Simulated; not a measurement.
What PBE and PBE0 cost for Be3Se3

Be3Se3 has 6 atoms, and is taken here as neutral and with spin multiplicity 3, which need not be its ground state. A run at the PBE0-D4/def2-TZVP level (201 basis functions) needed 33 s, on 4 threads of an Intel Xeon Platinum 8375C (Ice Lake). Every run below took under a minute.

Neighbour distances: Be–Se 2.03 to 2.04 Å. Single points, computed with an electronic-structure code. Settings: def2-TZVP (201 functions); unrestricted; no search from other starts. Hardware for each run: 4 threads of an Intel Xeon Platinum 8375C (Ice Lake).

Method     Energy (hartree)  Wall time  Notes
PBE-D4     −7247.89830       7.5 s      started from an earlier run
r²SCAN-D4  −7249.00491       22 s       started from an earlier run
PBE0-D4    −7248.13452       33 s

No ratio to PBE-D4 is drawn for r²SCAN-D4 or PBE0-D4, because of different settings or a start from an earlier run.

The PBE0-D4 run was launched with:
    dft run in.yaml --threads 4 --pin off --events-out ev --progress --plain --max-ram 4787MiB

Each time is the wall time of a single run on a host shared with other jobs, which makes it rough. The program was a development build of December 2026, and later builds may differ in speed. The results hold for the settings shown, and need not be converged.
